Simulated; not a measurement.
The cost of calculations on InSiH3OF2

InSiH3OF2 (SMILES F[SiH](F)[O][InH2]) has 8 atoms, and is taken here as neutral and with spin multiplicity 1. A run at the CCSD(T)/def2-SVP level (101 basis functions) finished in 13 s, on 2 threads of an Arm Neoverse V2. Every run below took under a minute.

Neighbour distances include: In–O 2.03 Å, Si–F 1.62 Å, Si–O 1.61 Å, In–H 1.71 Å. Single points, run with an electronic-structure code. Settings: core potential. Each run used 2 threads of an Arm Neoverse V2.

Method   Basis                       Energy (hartree)  Correlation energy (hartree)  HOMO–LUMO gap (eV)  Dipole (D)  Wall time  Notes
PBE0     def2-TZVPD (246 functions)  −756.27489        –                             6.80                3.51        11 s       also forces
MP2      def2-TZVPP (227 functions)  −755.11491        −1.14011                      –                   –           6.3 s      12 frozen orbitals
CCSD(T)  def2-SVP (101 functions)    −754.27146        −0.77762                      –                   –           13 s       12 frozen orbitals

No ratio to PBE0/def2-TZVPD is drawn for MP2/def2-TZVPP or CCSD(T)/def2-SVP, since the runs differ in settings.

The CCSD(T)/def2-SVP run was launched with:
    dft run input.yaml --threads 2 --pin off --max-ram 5220MiB --events-out events.jsonl --progress --plain --runs-dir runs

Times are wall-clock times, each measured once on a host shared with other jobs, which makes it rough. The program was a development build of December 2026, and later builds may differ in speed. Unless noted, its times include a search for a lower state from other starts. Results belong to these settings; their convergence is not shown here.
